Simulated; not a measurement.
What PBE and PBE0 cost for C21H9N7S7

C21H9N7S7 has 44 atoms, and is taken here with a charge of +1 and with spin multiplicity 2. A run at the PBE0-D4/def2-SVP level (563 basis functions) needed 19 s, on one NVIDIA H100 GPU and 2 threads of an AMD EPYC 7R13 (Zen 3). Every run below took under a minute.

Neighbour distances: C–S 1.73 to 1.77 Å, C–N 1.31 to 1.37 Å, C–C 1.38 to 1.44 Å, C–H 1.10 Å. Single points, computed with an electronic-structure code. Settings: def2-SVP (563 functions); unrestricted; no search from other starts; density fitting. Each run used one NVIDIA H100 GPU and 2 threads of an AMD EPYC 7R13 (Zen 3).

Method   Energy (hartree)  Wall time  Notes
PBE-D4   −3971.83276       12 s       started from an earlier run
PBE0-D4  −3972.02660       19 s

No ratio is drawn from the two times, since the runs differ in settings. A busy host probably lengthened the runs of PBE-D4 and PBE0-D4.

The PBE0-D4 run was launched with:
    dft run in.yaml --threads 2 --pin off --events-out ev --progress --plain --max-ram 32768MiB --backend cuda --devices 0, --max-vram 18GiB

Times are wall-clock times, each measured once on a shared host, where other jobs can slow it. Other jobs may have used the GPU too. The times of the program are those of a development build of December 2026. The results hold for the settings shown, and need not be converged.
